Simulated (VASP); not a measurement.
# Si16H4Cl2: results and run times by method

The system is a slab of composition Si16H4Cl2. A run at the r²SCAN level (22 atoms, 2×2×1 k mesh) finished in 18 min in VASP, with 1 MPI rank on an AMD EPYC (Zen 5).

Cell: 22 atoms, edges of 7.679, 7.679 and 16.419 Å, angles of 90°, 90° and 60°. Single point with forces and stress, computed with VASP 6.6.1. Settings: plane waves to 440 eV with PAW (Cl, H, Si); a 2×2×1 k mesh; no spin polarisation. r²SCAN took 18 min with 1 MPI rank on an AMD EPYC (Zen 5). Result: gap 0.33 eV, largest force 0.206 eV/Å.

The time of r²SCAN includes a first step with PBE, which took 5.8 min.

Cell: 22 atoms, edges of 7.679, 7.679 and 16.419 Å, angles of 90°, 90° and 60°. Its atoms' positions may differ from those above. Single point with forces, stress and fields on a grid, run with VASP 6.6.1. Settings: plane waves to 400 eV with PAW (Cl, H, Si); a 2×2×1 k mesh; no spin polarisation. LDA took 4.5 min with 1 MPI rank on an AMD EPYC (Zen 5). Result: gap 0.24 eV, largest force 0.214 eV/Å.

Each step of the r²SCAN run was launched with `mpirun -np 1 vasp_std > vasp.out`.

Each time is the wall time of a single run on a shared host, where other jobs can slow it. Gaps lie between the cell's highest filled and lowest empty level on the k mesh. Results belong to these settings; their convergence is not shown here.
